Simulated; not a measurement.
# C7H5ClO2: results and run times by method

C7H5ClO2 (SMILES O=C(O)c1cccc(Cl)c1) has 15 atoms, and is taken here as neutral and with spin multiplicity 3, which need not be its ground state. A run at the B3LYP-D4/def2-TZVP level (346 basis functions) needed 36 s, on 4 threads of an Arm Neoverse V2. Every run below took under a minute.

Neighbour distances include: C–Cl 1.74 Å, C–O 1.21 to 1.35 Å, C–C 1.39 to 1.49 Å, O–H 0.97 Å. Single point with forces, run with an electronic-structure code. Settings: def2-TZVP (346 functions); unrestricted. B3LYP-D4 took 36 s on 4 threads of an Arm Neoverse V2. Result: energy −880.51095 hartree, dipole 2.46 D.

Another geometry was used too. Neighbour distances include: C–Cl 1.73 Å, C–O 1.20 to 1.34 Å, C–C 1.38 to 1.48 Å, O–H 0.97 Å. Single point, run with an electronic-structure code. Settings: def2-SVP (169 functions); unrestricted; no search from other starts. r²SCAN-D4 took 2.8 s on 4 threads of an AMD EPYC 9R45 (Zen 5). Result: energy −879.58865 hartree.

The B3LYP-D4/def2-TZVP run was launched with `dft run input.yaml --threads 4 --pin off --max-ram 11264MiB --backend cpu --events-out ev --progress --plain --runs-dir out`.

Each time is the wall time of a single run on a host shared with other jobs, which makes it rough. The program was a development build of December 2026, and later builds may differ in speed. Unless noted, its times include a search for a lower state from other starts. The results hold for the settings shown, and need not be converged.
